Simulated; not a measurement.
# The cost of calculations on Al48BiO70

The system is a supercell of composition Al48BiO70 with a charge of −1 per cell. A run at the HSE06 level (119 atoms, 1×1×1 shifted k mesh) needed 35 s, on one NVIDIA GB300 GPU and 8 threads of an Arm Neoverse V2.

Cell: 119 atoms, edges of 9.548, 9.548 and 13.014 Å, angles of 90°, 90° and 120°, 8.63 Å³ per atom. Single point with forces, populations and analysis of states, run with an electronic-structure code. Settings: plane waves to 420 eV with PAW; a 1×1×1 shifted k mesh; no spin polarisation; symmetry off. HSE06 took 35 s on one NVIDIA GB300 GPU and 8 threads of an Arm Neoverse V2. Result: gap 3.88 eV, largest force 0.243 eV/Å.

Starting cell: 119 atoms, edges of 9.548, 9.548 and 13.014 Å, angles of 90°, 90° and 120°, 8.63 Å³ per atom. Its atoms' positions may differ from those above. Relaxation of the atoms, computed with an electronic-structure code. Further output: populations. Settings: plane waves to 420 eV with PAW; a 1×1×1 shifted k mesh; no spin polarisation; symmetry off. PBEsol took 22 s on one NVIDIA GB300 GPU and 8 threads of an Arm Neoverse V2. Result: gap 2.81 eV.

The HSE06 run was launched with `dft run in.yaml --threads 8 --pin off --max-ram 118750MiB --runs-dir r --events-out ev --progress --plain --backend cuda --devices 0,`.

Each time is the wall time of a single run on a shared host, where other jobs can slow it. Other jobs may have used the GPU too. The program was a development build of December 2026, and later builds may differ in speed. Gaps lie between the cell's highest filled and lowest empty level on the k mesh. The 1×1×1 mesh is coarse, and a denser one would cost more. Results belong to these settings; their convergence is not shown here.
